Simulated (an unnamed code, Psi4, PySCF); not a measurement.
# The cost of calculations on C2H4Br2

C2H4Br2 (SMILES BrCCBr) has 8 atoms, and is taken here as neutral and with spin multiplicity 1. A run at the CCSD(T)/def2-TZVPP level (214 basis functions) took 2.5 min in the unnamed code, on 4 threads of an Arm Neoverse V2.

Neighbour distances: C–Br 1.95 Å, C–C 1.50 Å, C–H 1.09 Å. Single points, run with the unnamed code. Each run used 4 threads of an Arm Neoverse V2.

| Method | Basis | Energy (hartree) | Correlation energy (hartree) | HOMO–LUMO gap (eV) | Wall time | Notes |
| --- | --- | --- | --- | --- | --- | --- |
| BLYP-D4 | def2-TZVPP (214 functions) | −5226.98623 | – | 5.15 | 2.0 s |  |
| revPBE-D4 | def2-TZVPP (214 functions) | −5226.52124 | – | 5.24 | 1.8 s |  |
| B97M-V | def2-TZVPP (214 functions) | −5226.04276 | – | 5.99 | 10 s |  |
| r²SCAN-D4 | def2-TZVPP (214 functions) | −5226.88911 | – | 5.75 | 4.4 s | also forces |
| HSE06-D4 | def2-TZVPP (214 functions) | −5226.28488 | – | 6.77 | 3.4 s |  |
| LC-ωPBE | def2-TZVPP (214 functions) | −5226.20704 | – | 12.68 | 2.5 s |  |
| PBE0-D4 | def2-TZVPP (214 functions) | −5226.28110 | – | 7.55 | 3.1 s |  |
| PBE-QIDH | def2-TZVPP (214 functions) | −5225.64785 | – | – | 5.5 s | 20 frozen orbitals |
| MP2 | def2-QZVPP (412 functions) | −5224.59189 | −1.55827 | – | 19 s | 20 frozen orbitals |
| RPA@PBE | def2-TZVPP (214 functions) | −5224.27657 | −1.39524 | – | 4.5 s | 20 frozen orbitals |
| CCSD(T) | def2-TZVPP (214 functions) | −5223.89440 | −0.96310 | – | 2.5 min | 20 frozen orbitals |

On like hardware and at like settings, PBE-QIDH/def2-TZVPP took about 2.8 times as long as BLYP-D4/def2-TZVPP, RPA@PBE/def2-TZVPP about 2.3 times and CCSD(T)/def2-TZVPP about 77 times. No ratio to BLYP-D4/def2-TZVPP is drawn for r²SCAN-D4/def2-TZVPP or MP2/def2-QZVPP, since the runs differ in settings.

Another geometry was used too. Neighbour distances: C–Br 1.94 Å, C–C 1.50 Å, C–H 1.09 Å. Single points, run with Psi4 1.11. Settings: def2-SVP (112 functions).

| Method | Energy (hartree) | Correlation energy (hartree) | HOMO–LUMO gap (eV) | Dipole (D) | Hardware | Notes |
| --- | --- | --- | --- | --- | --- | --- |
| BLYP | −5226.24346 | – | 5.18 | 2.29 | 1 thread, Intel Xeon Platinum 8488C (Sapphire Rapids) | also forces |
| r²SCAN | −5226.18342 | – | 5.78 | 2.59 | 1 thread, Intel Xeon Platinum 8259CL (Cascade Lake) |  |
| HF | −5222.20589 | – | 14.38 | 2.86 | 1 thread, Intel Xeon Platinum 8488C (Sapphire Rapids) | also forces |
| B3LYP | −5226.30332 | – | 7.06 | 2.43 | 1 thread, Intel Xeon Platinum 8488C (Sapphire Rapids) | also forces |
| DSD-PBEP86 | −5224.32896 | – | – | – | 1 thread, Intel Xeon 6975P-C (Granite Rapids) | 20 frozen orbitals; density fitting for correlation |
| MP2 | −5222.95375 | −0.74786 | – | – | 1 thread, Intel Xeon Platinum 8488C (Sapphire Rapids) | 20 frozen orbitals |
| MP3 | −5222.97105 | −0.76516 | – | – | 1 thread, Intel Xeon 6975P-C (Granite Rapids) | 20 frozen orbitals |
| CCSD | −5222.98009 | −0.77420 | – | – | 1 thread, Intel Xeon Platinum 8488C (Sapphire Rapids) | 20 frozen orbitals |

At the same numerical settings on the same kind of machine, B3LYP took about as long as BLYP. No ratio to BLYP is drawn for the other higher levels, since the runs differ in hardware or settings. MP2 gives 97 % of the correlation energy of CCSD.

Neighbour distances: C–Br 1.94 Å, C–C 1.50 Å, C–H 1.09 Å. Single points, run with the unnamed code.

| Method | Basis | Energy (hartree) | Correlation energy (hartree) | HOMO–LUMO gap (eV) | Dipole (D) | Wall time | Hardware | Notes |
| --- | --- | --- | --- | --- | --- | --- | --- | --- |
| PBE-D4 | def2-TZVPP (214 functions) | −5226.08780 | – | 5.20 | 2.50 | 3.4 s | 2 threads, AMD EPYC 7R13 (Zen 3) | also forces |
| MP2 | def2-QZVPP (412 functions) | −5224.58914 | −1.55968 | – | – | 8.0 s | 1 × NVIDIA H100 + 2 threads, AMD EPYC 7R13 (Zen 3) | 20 frozen orbitals |
| CCSD(T) | def2-TZVPP (214 functions) | −5223.89143 | −0.96431 | – | – | 7.5 s | 1 × NVIDIA H100 + 2 threads, AMD EPYC 7R13 (Zen 3) | 20 frozen orbitals |

No ratio to PBE-D4/def2-TZVPP is drawn for MP2/def2-QZVPP or CCSD(T)/def2-TZVPP, since the runs differ in hardware and settings.

Neighbour distances: C–Br 1.94 Å, C–C 1.50 Å, C–H 1.09 Å. Single points, run with PySCF 2.14.0. Settings: def2-SVP (112 functions).

| Method | Energy (hartree) | Correlation energy (hartree) | HOMO–LUMO gap (eV) | Dipole (D) | Hardware | Notes |
| --- | --- | --- | --- | --- | --- | --- |
| PBE | −5225.36527 | – | 5.24 | 2.36 | 1 thread, Intel Xeon at 2.7 GHz |  |
| r²SCAN | −5226.18347 | – | 5.78 | 2.59 | 1 thread, Intel Xeon at 2.7 GHz |  |
| PBE0 | −5225.55930 | – | 7.59 | 2.52 | 1 thread, Intel Xeon at 2.7 GHz |  |
| B2PLYP | −5225.35499 | – | – | – | 1 thread, Arm Neoverse V2 | 20 frozen orbitals |
| CCSD(T) | −5223.00039 | −0.79450 | – | – | 1 thread, Intel Xeon at 2.7 GHz | 20 frozen orbitals |

The CCSD(T)/def2-TZVPP (CPU) run was launched with `dft run in.yaml --threads 4 --pin off --events-out ev --progress --plain --max-ram 10444MiB`.

Times are wall-clock times, each measured once on a host shared with other jobs, which makes it rough. Other jobs may have used the GPU too. The times of the unnamed code are those of a development build of December 2026. Unless noted, its times include a search for a lower state from other starts. Results belong to these settings; their convergence is not shown here.
